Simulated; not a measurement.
# What PBE and HSE06 cost for Ga36GeN34

The system is a supercell of composition Ga36GeN34 with a charge of −1 per cell. A run at the HSE06 level (71 atoms, 1×1×1 shifted k mesh) needed 77 s, on one NVIDIA H100 GPU and 4 threads of an AMD EPYC 7R13 (Zen 3), building on an earlier run.

Cell: 71 atoms, edges of 9.656, 9.656 and 10.487 Å, angles of 90°, 90° and 120°, 11.93 Å³ per atom. Single points with forces, computed with an electronic-structure code. Settings: spin-polarised; total moment held. Each one ran with one NVIDIA H100 GPU and 4 threads of an AMD EPYC 7R13 (Zen 3).

| Method | Basis | k mesh | Gap (eV) | Largest force (eV/Å) | Net moment (μB) | Wall time | Notes |
| --- | --- | --- | --- | --- | --- | --- | --- |
| PBE | PAW (an earlier set), 420 eV | 2×2×2 shifted | 0.15 | 0.151 | 1.00 | 47 s | started from an earlier run; also populations, field gradients and analysis of states |
| r²SCAN | PAW (an earlier set), 500 eV | 2×2×2 shifted | 0.54 | 0.308 | 1.00 | 10 s |  |
| HSE06 | PAW (an earlier set), 420 eV | 1×1×1 shifted | 1.26 | 0.368 | 1.00 | 77 s | started from an earlier run; also populations, field gradients and analysis of states |

No ratio to PBE is drawn for r²SCAN or HSE06, since the runs differ in settings.

Each time is the wall time of a single run on a host shared with other jobs, which makes it rough. Other jobs may have used the GPU too. The times of the program are those of a development build of December 2026. With spin, its times can include a search for a lower state. Gaps lie between the cell's highest filled and lowest empty level on the k mesh. The 1×1×1 mesh is coarse, and a denser one would cost more. Results belong to these settings; their convergence is not shown here.
